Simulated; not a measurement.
# C4H3F: results and run times by method

C4H3F (SMILES [CH+]=C=C[CH]F) has 8 atoms, and is taken here with a charge of +1 and with spin multiplicity 2. A run at the r²SCAN50-D4/def2-SVPD level (127 basis functions) needed 7.0 s, on 2 threads of an Arm Neoverse V2. Every run below took under ten seconds.

Neighbour distances: C–F 1.28 Å, C–C 1.22 to 1.38 Å, C–H 1.06 to 1.09 Å. Single points, run with an electronic-structure code. Settings: unrestricted. Each run used 2 threads of an Intel Xeon 6975P-C (Granite Rapids).
- r²SCAN-D4 (def2-SVP, 85 functions; no search from other starts): 1.1 s; energy −253.30919 hartree
- HF (STO-3G, 28 functions): 0.14 s; energy −249.02898 hartree

No ratio is drawn from the two times, since the runs differ in settings. ⟨S²⟩ of the unrestricted determinant reaches 1.02, against 0.75 for a pure spin state.

Another geometry was used too. Neighbour distances: C–F 1.33 Å, C–C 1.20 to 1.41 Å, C–H 1.06 to 1.09 Å. Single point, computed with an electronic-structure code. Settings: def2-SVPD (127 functions); unrestricted. r²SCAN50-D4 took 7.0 s on 2 threads of an Arm Neoverse V2. Result: energy −253.24000 hartree.

The r²SCAN50-D4/def2-SVPD run was launched with `dft run in.yaml --threads 2 --pin off --events-out ev --progress --plain --max-ram 4352MiB`.

Each time is the wall time of a single run on a shared host, where other jobs can slow it. The program was a development build of December 2026, and later builds may differ in speed. Unless noted, its times include a search for a lower state from other starts. Results belong to these settings; their convergence is not shown here.
